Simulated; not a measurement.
# How long does CCSD(T) take for C2H2OS?

C2H2OS has 6 atoms, and is taken here as neutral and with spin multiplicity 1. A run at the CCSD(T)/def2-TZVPP level (163 basis functions) finished in 37 s, on 2 threads of an Arm Neoverse V1.

Neighbour distances include: S–O 1.65 Å, C–S 1.75 to 2.05 Å, C–O 1.47 Å, C–C 1.35 Å. Single points, computed with an electronic-structure code. Settings: def2-TZVPP (163 functions). Each one ran with 2 threads of an Arm Neoverse V1.
- PBE-D4: 1.9 s; energy −550.37838 hartree
- r²SCAN-D4: 3.9 s; energy −550.60346 hartree
- B3LYP-D4: 2.6 s; energy −550.73238 hartree
- PBE0-D4: 2.5 s; energy −550.40291 hartree, HOMO–LUMO gap 4.72 eV
- ωB97M-V: 8.5 s; energy −550.64234 hartree
- CCSD(T) (8 frozen orbitals): 37 s; energy −549.93835 hartree, correlation energy −0.78184 hartree

On like hardware and at like settings, r²SCAN-D4 took about 2.1 times as long as PBE-D4, ωB97M-V about 4.6 times and CCSD(T) about 20 times.

The CCSD(T) run was launched with `dft run in.yaml --threads 2 --pin off --events-out ev --progress --plain --max-ram 4352MiB`.

Each time is the wall time of a single run on a host shared with other jobs, which makes it rough. The program was a development build of December 2026, and later builds may differ in speed. Unless noted, its times include a search for a lower state from other starts. The results hold for the settings shown, and need not be converged.
